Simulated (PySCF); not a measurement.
B3PbH12: results and run times by method

B3PbH12 has 16 atoms, and is taken here with a charge of +1 and with spin multiplicity 1. A run at the CAM-B3LYP level (128 basis functions) finished in 67 s in PySCF, on 2 threads of an Arm Neoverse V1, building on an earlier run. Every run below took under five minutes.

Neighbour distances: B–Pb 2.29 Å, B–H 1.20 to 1.26 Å. Single points with forces, run with PySCF 2.14.0. Settings: Pb def2-SVP with ECP60, B def2-SVP, H def2-SVP (128 functions); density fitting; started from an earlier run. Each one ran with 2 threads of an Arm Neoverse V1.

Method     Energy (hartree)  HOMO–LUMO gap (eV)  Wall time
BLYP       −273.99421        3.28                9.6 s
CAM-B3LYP  −273.99929        7.33                67 s

No cost ratio is given, because of a start from an earlier run.

The CAM-B3LYP run was launched with:
    OMP_NUM_THREADS=2 python run.py

Times are wall-clock times, each measured once on a shared host, where other jobs can slow it. The results hold for the settings shown, and need not be converged.
